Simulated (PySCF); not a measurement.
How long does B3LYP take for NdS4?

NdS4 has 5 atoms, and is taken here with a charge of −1 and with spin multiplicity 1. A run at the B3LYP level (105 basis functions) needed 23 s in PySCF, on 2 threads of an Intel Xeon at 2.5 GHz (Skylake/Cascade Lake), building on an earlier run. Every run below took under a minute.

Neighbour distances: Nd–S 2.68 Å, S–S 2.20 Å. Single points with forces, computed with PySCF 2.14.0. Settings: Nd lcecp-1-SVP with ECP49, S def2-SVP (105 functions); density fitting; 3 f electrons in the core, outside the multiplicity; started from an earlier run. Each one ran with 2 threads of an Intel Xeon at 2.5 GHz (Skylake/Cascade Lake).

Method  Energy (hartree)  HOMO–LUMO gap (eV)  Wall time
BLYP    −1626.39444       1.45                26 s
HF      −1623.32879       7.87                13 s
B3LYP   −1626.50795       2.79                23 s
PBE0    −1625.88161       3.30                22 s

No ratio to BLYP is drawn for B3LYP or PBE0, because of a start from an earlier run. The highest filled level lies above zero in at least one run, where the extra charge is then held only by the finite basis.

The B3LYP run was launched with:
    OMP_NUM_THREADS=2 python run.py

Times are wall-clock times, each measured once on a host shared with other jobs, which makes it rough. Results belong to these settings; their convergence is not shown here.
